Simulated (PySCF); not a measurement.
# Timings for C4H3BF2O: B97-2 and B3LYP

C4H3BF2O (SMILES O=CC=C=CB(F)F) has 11 atoms, and is taken here as neutral and with spin multiplicity 1. A run at the B3LYP/def2-SVP level (127 basis functions) took 4.8 s in PySCF, on 1 thread of an Arm Neoverse V1. Every run below took under a minute.

Neighbour distances include: C–O 1.20 Å, B–F 1.32 Å, C–C 1.30 to 1.47 Å, B–C 1.55 Å. NMR calculation, computed with PySCF 2.14.0 (with in-house routines). Settings: pcSseg-1 (151 functions); density fitting. B97-2 took 12 s on 1 thread of an Arm Neoverse V1. Result: mean C shielding 37.8 ppm, mean H shielding 24.80 ppm, HOMO–LUMO gap 5.38 eV.

The geometry is the same as above. Single point, run with PySCF 2.14.0 (with in-house routines). Settings: def2-SVP (127 functions); density fitting. B3LYP took 4.8 s on 1 thread of an Arm Neoverse V1. Result: energy −453.71628 hartree, HOMO–LUMO gap 5.25 eV, dipole 3.00 D.

Times are wall-clock times, each measured once on a shared host, where other jobs can slow it. The results hold for the settings shown, and need not be converged.
